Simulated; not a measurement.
# What PBE and r²SCAN cost for Nb5N6

The system is a periodic cell of composition Nb5N6. A relaxation of cell and atoms at the r²SCAN level (22 atoms, 9×9×4 k mesh) finished in 2.8 min, on 4 threads of an Arm Neoverse V1. Every run below took under ten minutes.

Starting cell: 22 atoms, space group P6_3/mcm, edges of 5.224, 5.224 and 10.424 Å, angles of 90°, 90° and 120°, 11.20 Å³ per atom. Relaxations of cell and atoms, computed with an electronic-structure code. Settings: no spin polarisation.
- PBE (plane waves to 420 eV with PAW; 12×12×4 mesh; also fields on a grid): 8.1 min on 1 thread of an Arm Neoverse V1; relaxed volume 11.20 Å³/atom, no gap
- r²SCAN (plane waves to 500 eV with PAW; 9×9×4 mesh): 2.8 min on 4 threads of an Arm Neoverse V1; relaxed volume 11.12 Å³/atom, no gap

No cost ratio is given, since the runs differ in hardware and settings.

The r²SCAN run was launched with `dft run input.yaml --threads 4 --pin off --max-ram 8192MiB --backend cpu --events-out ev --progress --plain --runs-dir out`.

Times are wall-clock times, each measured once on a host shared with other jobs, which makes it rough. The times of the program are those of a development build of December 2026. The results hold for the settings shown, and need not be converged.
